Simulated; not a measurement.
# The cost of calculations on Sr8AlSn7O24

The system is a supercell of composition Sr8AlSn7O24. A relaxation of the atoms at the HSE06 level (40 atoms, 1×1×1 shifted k mesh) finished in 53 s, on one NVIDIA GB200 GPU and 8 threads of an Arm Neoverse V2.

Starting cell: 40 atoms, edges of 8.117 Å, angles of 90°, 13.37 Å³ per atom. Relaxation of the atoms, run with an electronic-structure code. Further output: populations and analysis of states. Settings: plane waves to 420 eV with PAW; a 1×1×1 shifted k mesh; spin-polarised; symmetry off. HSE06 took 53 s on one NVIDIA GB200 GPU and 8 threads of an Arm Neoverse V2. Result: gap 1.62 eV, net moment 1.00 μB.

At one k point in this cell, the results of HSE06 may be off.

Starting cell: 40 atoms, edges of 8.117 Å, angles of 90°, 13.37 Å³ per atom. Its atoms' positions may differ from those above. Relaxation of the atoms, computed with an electronic-structure code. Further output: populations. Settings: plane waves to 420 eV with PAW; a 1×1×1 shifted k mesh; spin-polarised; symmetry off. PBEsol took 7.1 s on one NVIDIA GB200 GPU and 8 threads of an Arm Neoverse V2. Result: gap 0.05 eV, net moment 1.00 μB.

The HSE06 run was launched with `dft run in.yaml --threads 8 --pin off --max-ram 118750MiB --runs-dir r --events-out ev --progress --plain --backend cuda --devices 0, --max-vram 170GiB`.

Times are wall-clock times, each measured once on a host shared with other jobs, which makes it rough. Other jobs may have used the GPU too. The program was a development build of December 2026, and later builds may differ in speed. With spin, its times can include a search for a lower state. Gaps lie between the cell's highest filled and lowest empty level on the k mesh. The 1×1×1 mesh is coarse, and a denser one would cost more. The results hold for the settings shown, and need not be converged.
